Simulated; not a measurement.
# What r²SCAN and PBE0 cost for C6H7N3

C6H7N3 (SMILES CC=Cc1ncncn1) has 16 atoms, and is taken here as neutral and with spin multiplicity 3, which need not be its ground state. A run at the PBE0/def2-SVPD level (236 basis functions) needed 23 s, on 2 threads of an Intel Xeon Platinum 8375C (Ice Lake). Every run below took under a minute.

Neighbour distances: C–N 1.33 to 1.35 Å, C–C 1.34 to 1.49 Å, C–H 1.09 to 1.10 Å. Single point, computed with an electronic-structure code. Settings: def2-SVPD (236 functions); unrestricted. PBE0 took 23 s on 2 threads of an Intel Xeon Platinum 8375C (Ice Lake). Result: energy −396.24035 hartree.

Another geometry was used too. Neighbour distances: C–N 1.31 to 1.34 Å, C–C 1.33 to 1.48 Å, C–H 1.08 to 1.09 Å. Single point, computed with an electronic-structure code. Settings: def2-SVP (161 functions); unrestricted; no search from other starts. r²SCAN-D4 took 9.6 s on 2 threads of an Intel Xeon Platinum 8375C (Ice Lake). Result: energy −396.45256 hartree.

The PBE0/def2-SVPD run was launched with `dft run input.yaml --threads 2 --pin off --max-ram 5220MiB --events-out events.jsonl --progress --plain --runs-dir runs`.

Times are wall-clock times, each measured once on a shared host, where other jobs can slow it. The program was a development build of December 2026, and later builds may differ in speed. Unless noted, its times include a search for a lower state from other starts. Results belong to these settings; their convergence is not shown here.
